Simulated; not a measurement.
# How long does CCSD(T) take for CHBSi?

CHBSi has 4 atoms, and is taken here with a charge of +1 and with spin multiplicity 4, which need not be its ground state. A run at the CCSD(T)/def2-QZVPP level (214 basis functions) took 5.2 min, on 4 threads of an Arm Neoverse N1. Every run below took under ten minutes.

Neighbour distances: Si–C 1.74 Å, B–Si 2.02 Å, B–C 1.47 Å, C–H 1.08 Å. Single points, run with an electronic-structure code.

| Method | Basis | Energy (hartree) | Correlation energy (hartree) | Wall time | Hardware | Notes |
| --- | --- | --- | --- | --- | --- | --- |
| PBE | cc-pVDZ (51 functions) | −352.26678 | – | 4.7 s | 1 thread, Arm Neoverse V2 | unrestricted |
| B97M-V | cc-pVDZ (51 functions) | −352.44569 | – | 32 s | 1 thread, Arm Neoverse V2 | unrestricted |
| r²SCAN | cc-pVDZ (51 functions) | −352.44394 | – | 8.0 s | 1 thread, Arm Neoverse V2 | unrestricted |
| HF | cc-pVDZ (51 functions) | −351.59459 | – | 1.3 s | 1 thread, Arm Neoverse V2 | unrestricted |
| B3LYP | cc-pVDZ (51 functions) | −352.51859 | – | 7.0 s | 1 thread, Arm Neoverse V2 | unrestricted |
| PBE0 | cc-pVDZ (51 functions) | −352.29901 | – | 2.7 s | 1 thread, Arm Neoverse V2 | unrestricted |
| ωB97M-V | cc-pVDZ (51 functions) | −352.45586 | – | 17 s | 1 thread, Arm Neoverse V2 | unrestricted |
| B2PLYP | cc-pVDZ (51 functions) | −352.30177 | – | 6.5 s | 1 thread, Arm Neoverse V2 | 7 frozen orbitals; unrestricted |
| MP2 | cc-pVDZ (51 functions) | −351.79492 | −0.20033 | 1.1 s | 1 thread, Arm Neoverse V2 | 7 frozen orbitals; unrestricted |
| RPA@PBE | cc-pVDZ (51 functions) | −351.97218 | −0.41570 | 7.0 s | 1 thread, Arm Neoverse V2 | 7 frozen orbitals; unrestricted |
| FIC-NEVPT4(SD)(5,6) | 6-31G (33 functions) | −351.66882 | – | 1.8 s | 1 thread, Arm Neoverse V2 | frozen core; restricted open-shell |
| BCCD | cc-pVDZ (51 functions) | −351.83260 | −0.23801 | 6.5 s | 1 thread, Arm Neoverse V2 | 7 frozen orbitals; unrestricted |
| CCSD(T) | cc-pVDZ (51 functions) | −351.84817 | −0.26870 | 7.5 s | 1 thread, Arm Neoverse V2 | 7 frozen orbitals; unrestricted |
| CCSD(T) | def2-TZVPP (118 functions) | −351.92155 | −0.31631 | 19 s | 1 × NVIDIA H100 + 2 threads, AMD EPYC 7R13 (Zen 3) | 7 frozen orbitals; unrestricted |
| CCSD(T) | def2-QZVPP (214 functions) | −351.94854 | −0.33227 | 5.2 min | 4 threads, Arm Neoverse N1 | 7 frozen orbitals; unrestricted |
| CCSDT(Q) | cc-pVDZ (51 functions) | −351.85109 | −0.27163 | 40 s | 1 thread, Arm Neoverse V2 | 7 frozen orbitals; unrestricted |

No ratio to PBE/cc-pVDZ is drawn for the higher levels, because of different hardware or settings or searches for a lower state. Some correlated runs don't start from the lowest Hartree–Fock determinant. CCSDT(Q)/cc-pVDZ lies 2.92 millihartree below CCSD(T)/cc-pVDZ.

The CCSD(T)/def2-QZVPP run was launched with `dft run in.yaml --threads 4 --pin off --events-out ev --progress --plain --max-ram 9574MiB`.

Times are wall-clock times, each measured once on a shared host, where other jobs can slow it. Other jobs may have used the GPU too. The program was a development build of December 2026, and later builds may differ in speed. Unless noted, its times include a search for a lower state from other starts. Results belong to these settings; their convergence is not shown here.
